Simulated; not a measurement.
# Si2H2O2Cl2F2: results and run times by method

Si2H2O2Cl2F2 (SMILES O[SiH](Cl)O[Si](F)(F)Cl) has 10 atoms, and is taken here as neutral and with spin multiplicity 1. A run at the CCSD(T)/def2-TZVPP level (320 basis functions) needed 6.5 s, on one NVIDIA H100 GPU and 2 threads of an AMD EPYC 7R13 (Zen 3). Every run below took under ten seconds.

Neighbour distances include: Si–Cl 2.01 to 2.03 Å, Si–F 1.57 Å, Si–O 1.60 to 1.63 Å, Si–H 1.47 Å. Single points, run with an electronic-structure code. Each run used one NVIDIA H100 GPU and 2 threads of an AMD EPYC 7R13 (Zen 3).

| Method | Basis | Energy (hartree) | Correlation energy (hartree) | HOMO–LUMO gap (eV) | Dipole (D) | Wall time | Notes |
| --- | --- | --- | --- | --- | --- | --- | --- |
| PBE-D4 | def2-TZVPP (320 functions) | −1850.33154 | – | 7.45 | 2.15 | 2.5 s | also forces |
| r²SCAN-D4 | def2-TZVPP (320 functions) | −1851.09514 | – | 8.39 | 2.22 | 2.5 s | also forces |
| PBE0-D4 | def2-TZVPP (320 functions) | −1850.46294 | – | 9.82 | – | 2.0 s |  |
| ωB97M-V | def2-TZVPP (320 functions) | −1851.19418 | – | 13.65 | 2.21 | 3.4 s | also forces |
| ωB97X-V | def2-TZVPP (320 functions) | −1851.00314 | – | 14.26 | – | 3.4 s |  |
| B2PLYP | def2-TZVPP (320 functions) | −1850.66274 | – | – | – | 3.8 s | 24 frozen orbitals |
| MP2 | def2-QZVPP (568 functions) | −1849.05374 | −1.70837 | – | – | 4.8 s | 24 frozen orbitals |
| CCSD(T) | def2-TZVPP (320 functions) | −1848.94199 | −1.65906 | – | – | 6.5 s | 24 frozen orbitals |

No ratio to PBE-D4/def2-TZVPP is drawn for the higher levels, because of different settings or a GPU on a shared host.

The CCSD(T)/def2-TZVPP run was launched with `dft run in.yaml --threads 2 --pin off --events-out ev --progress --plain --max-ram 22528MiB --backend cuda --devices 0, --max-vram 18GiB`.

Each time is the wall time of a single run on a shared host, where other jobs can slow it. Other jobs may have used the GPU too. The program was a development build of December 2026, and later builds may differ in speed. Unless noted, its times include a search for a lower state from other starts. The results hold for the settings shown, and need not be converged.
